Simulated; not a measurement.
# Hf8O16F at 3 levels of theory: results, times and hardware

The system is a supercell of composition Hf8O16F. A run at the HSE06 level (25 atoms, 1×1×1 shifted k mesh) took 52 s, on one NVIDIA H100 GPU and 2 threads of an AMD EPYC 7R13 (Zen 3). Every run below took under a minute.

Cell: 25 atoms, edges of 7.471, 6.784 and 7.336 Å, angles of 63.8°, 65.7° and 61.7°, 11.36 Å³ per atom. Single points with forces, run with an electronic-structure code. Settings: spin-polarised; total moment held. Hardware for each run: one NVIDIA H100 GPU and 2 threads of an AMD EPYC 7R13 (Zen 3).

| Method | Basis | k mesh | Gap (eV) | Largest force (eV/Å) | Net moment (μB) | Wall time |
| --- | --- | --- | --- | --- | --- | --- |
| PBE | PAW (an earlier set), 420 eV | 2×2×2 shifted | 0.04 | 0.261 | 1.00 | 15 s |
| r²SCAN | PAW (an earlier set), 500 eV | 1×1×1 shifted | 0.22 | 0.183 | 1.00 | 12 s |
| HSE06 | PAW (an earlier set), 420 eV | 1×1×1 shifted | 0.77 | 0.780 | 1.00 | 52 s |

No ratio to PBE is drawn for r²SCAN or HSE06, since the runs differ in settings. At one k point in this cell, the results of HSE06 may be off.

Each time is the wall time of a single run on a shared host, where other jobs can slow it. Other jobs may have used the GPU too. The program was a development build of December 2026, and later builds may differ in speed. With spin, its times can include a search for a lower state. Gaps lie between the cell's highest filled and lowest empty level on the k mesh. The 1×1×1 mesh is coarse, and a denser one would cost more. The results hold for the settings shown, and need not be converged.
